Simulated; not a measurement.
C6H15GaO3: results and run times by method

C6H15GaO3 (SMILES CC[O][Ga]([O]CC)[O]CC) has 25 atoms, and is taken here as neutral and with spin multiplicity 1. A run at the CCSD(T)/def2-TZVPP level (537 basis functions) needed 3.6 min, on one NVIDIA H100 GPU and 4 threads of an AMD EPYC 7R13 (Zen 3). Every run below took under five minutes.

Neighbour distances: Ga–O 1.77 Å, C–O 1.41 Å, C–C 1.51 Å, C–H 1.09 to 1.10 Å. Single points, computed with an electronic-structure code. Each one ran with one NVIDIA H100 GPU and 4 threads of an AMD EPYC 7R13 (Zen 3).

Method      Basis                        Energy (hartree)  Correlation energy (hartree)  HOMO–LUMO gap (eV)  Dipole (D)  Wall time  Notes
LDA         def2-TZVPP (537 functions)   −2381.56762       –                             4.70                –           14 s
BLYP-D4     def2-TZVPP (537 functions)   −2388.38596       –                             4.79                –           6.5 s
B97M-V      def2-TZVPP (537 functions)   −2388.01834       –                             5.36                –           6.5 s
r²SCAN-D4   def2-TZVPP (537 functions)   −2388.18781       –                             5.44                0.12        8.0 s      also forces
HSE06-D4    def2-TZVPP (537 functions)   −2387.65122       –                             6.59                –           7.0 s
PBE0-D4     def2-TZVPP (537 functions)   −2387.67772       –                             7.37                –           5.5 s
r²SCAN0-D4  def2-TZVPP (537 functions)   −2388.10713       –                             7.76                –           4.5 s
B2PLYP      def2-TZVPP (537 functions)   −2387.71582       –                             –                   –           13 s       18 frozen orbitals
MP2         def2-QZVPP (1052 functions)  −2386.45286       −2.35503                      –                   –           26 s       18 frozen orbitals
RPA@PBE     def2-TZVPP (537 functions)   −2387.08600       −3.18617                      –                   –           17 s       18 frozen orbitals
CCSD(T)     def2-TZVPP (537 functions)   −2386.16443       −2.12906                      –                   –           3.6 min    18 frozen orbitals

No ratio to LDA/def2-TZVPP is drawn for the higher levels, because of different settings or a GPU on a shared host.

The CCSD(T)/def2-TZVPP run was launched with:
    dft run in.yaml --threads 4 --pin off --events-out ev --progress --plain --max-ram 66560MiB --backend cuda --devices 0, --max-vram 37GiB

Times are wall-clock times, each measured once on a host shared with other jobs, which makes it rough. Other jobs may have used the GPU too. The times of the program are those of a development build of December 2026. Unless noted, its times include a search for a lower state from other starts. Results belong to these settings; their convergence is not shown here.
